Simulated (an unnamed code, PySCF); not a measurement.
# GaH2Cl at 16 levels of theory: results, times and hardware

GaH2Cl (SMILES [Cl][GaH2]) has 4 atoms, and is taken here as neutral and with spin multiplicity 3, which need not be its ground state. A run at the full CI/STO-3G level (29 basis functions) took 9.0 s in the unnamed code, on 1 thread of an AMD EPYC 9R45 (Zen 5).

Neighbour distances: Ga–Cl 2.07 Å, Ga–H 1.56 Å. Single points, run with the unnamed code. Settings: STO-3G (29 functions); unrestricted. Hardware for each run: 1 thread of an AMD EPYC 9R45 (Zen 5).

| Method | Energy (hartree) | Correlation energy (hartree) | Wall time | Notes |
| --- | --- | --- | --- | --- |
| PBE | −2358.06430 | – | 1.8 s |  |
| SVWN5 | −2353.84705 | – | 0.76 s |  |
| r²SCAN | −2358.68840 | – | 4.5 s |  |
| HF | −2356.73463 | – | 0.34 s |  |
| B3LYP | −2358.60741 | – | 1.6 s |  |
| PBE0 | −2358.27909 | – | 1.7 s |  |
| ωB97M-V | −2358.73396 | – | 13 s |  |
| B2PLYP | −2358.12564 | – | 5.4 s | 14 frozen orbitals |
| MP2 | −2356.76748 | −0.03285 | 0.60 s | 14 frozen orbitals |
| RPA@PBE | −2356.83096 | −0.22115 | 2.3 s | 14 frozen orbitals |
| CCSD(T) | −2356.78567 | −0.05104 | 0.74 s | 14 frozen orbitals |
| CCSDT | −2356.78597 | −0.05134 | 1.6 s | 14 frozen orbitals |
| CCSDT(Q) | −2356.78599 | −0.05136 | 2.3 s | 14 frozen orbitals |
| CCSDTQ | −2356.78599 | −0.05136 | 2.0 min | 14 frozen orbitals |
| full CI | −2356.78595 | – | 9.0 s | 14 frozen orbitals |

No ratio to PBE is drawn for the higher levels, because of different settings or searches for a lower state. CCSDTQ lies 0.32 millihartree below CCSD(T).

The geometry is the same as above. Single points, run with PySCF 2.14.0. Settings: STO-3G (29 functions). Hardware for each run: 1 thread of an Arm Neoverse V2.

| Method | Energy (hartree) | Correlation energy (hartree) | Dipole (D) | Notes |
| --- | --- | --- | --- | --- |
| PBE | −2358.06431 | – | 0.69 | unrestricted |
| r²SCAN | −2358.68828 | – | 0.86 | unrestricted |
| B3LYP | −2358.60743 | – | 1.07 | unrestricted |
| B2PLYP | −2358.12566 | – | – | 14 frozen orbitals; unrestricted |
| MP2 | −2356.76472 | −0.03301 | – | 14 frozen orbitals; unrestricted |
| CISD | −2356.78142 | −0.04971 | – | 14 frozen orbitals; unrestricted |
| CCSD(T) | −2356.78342 | −0.05598 | – | 14 frozen orbitals; restricted open-shell |

The full CI run was launched with `dft run run.yaml --threads 1 --pin off --max-ram 2610MiB --events-out events.jsonl --progress --plain --runs-dir runs`.

Each time is the wall time of a single run on a shared host, where other jobs can slow it. The times of the unnamed code are those of a development build of December 2026. Unless noted, its times include a search for a lower state from other starts. Results belong to these settings; their convergence is not shown here.
